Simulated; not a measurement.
# What LDA and CCSD(T) cost for CH3IO2

CH3IO2 (SMILES OC(O)I) has 7 atoms, and is taken here as neutral and with spin multiplicity 1. A run at the CCSD(T)/def2-TZVPP level (185 basis functions) finished in 56 s, on 2 threads of an Intel Xeon Platinum 8581C (Emerald Rapids). Every run below took under a minute.

Neighbour distances: C–I 2.19 Å, C–O 1.36 to 1.38 Å, O–H 0.97 Å, C–H 1.09 Å. Single points, run with an electronic-structure code. Settings: core potential. Each one ran with 2 threads of an Intel Xeon Platinum 8581C (Emerald Rapids).

| Method | Basis | Energy (hartree) | Correlation energy (hartree) | HOMO–LUMO gap (eV) | Dipole (D) | Wall time | Notes |
| --- | --- | --- | --- | --- | --- | --- | --- |
| LDA | def2-TZVPP (185 functions) | −486.30014 | – | 4.19 | – | 0.75 s |  |
| BLYP-D4 | def2-TZVPP (185 functions) | −488.06053 | – | 4.15 | – | 1.3 s |  |
| B97M-V | def2-TZVPP (185 functions) | −488.07964 | – | 4.82 | – | 4.5 s |  |
| r²SCAN-D4 | def2-TZVPP (185 functions) | −488.16619 | – | 4.73 | 2.53 | 2.4 s | also forces |
| CAM-B3LYP-D4 | def2-TZVPP (185 functions) | −488.08316 | – | 8.67 | – | 2.1 s |  |
| HSE06-D4 | def2-TZVPP (185 functions) | −487.94654 | – | 5.57 | – | 1.9 s |  |
| PBE0-D4 | def2-TZVPP (185 functions) | −487.95696 | – | 6.35 | – | 1.7 s |  |
| B2PLYP | def2-TZVPP (185 functions) | −487.84521 | – | – | – | 3.5 s | 7 frozen orbitals |
| MP2 | def2-QZVPP (343 functions) | −487.45170 | −1.37110 | – | – | 11 s | 7 frozen orbitals |
| RPA@PBE | def2-TZVPP (185 functions) | −487.63828 | −1.61495 | – | – | 3.5 s | 7 frozen orbitals |
| CCSD(T) | def2-TZVPP (185 functions) | −487.23591 | −1.16539 | – | – | 56 s | 7 frozen orbitals |

With matching settings and hardware, B2PLYP/def2-TZVPP took about 2.7 times as long as BLYP-D4/def2-TZVPP, RPA@PBE/def2-TZVPP about 2.7 times and CCSD(T)/def2-TZVPP about 43 times. No ratio to BLYP-D4/def2-TZVPP is drawn for r²SCAN-D4/def2-TZVPP or MP2/def2-QZVPP, since the runs differ in settings.

The CCSD(T)/def2-TZVPP run was launched with `dft run in.yaml --threads 2 --pin off --events-out ev --progress --plain --max-ram 4352MiB`.

Each time is the wall time of a single run on a shared host, where other jobs can slow it. The times of the program are those of a development build of December 2026. Unless noted, its times include a search for a lower state from other starts. Results belong to these settings; their convergence is not shown here.
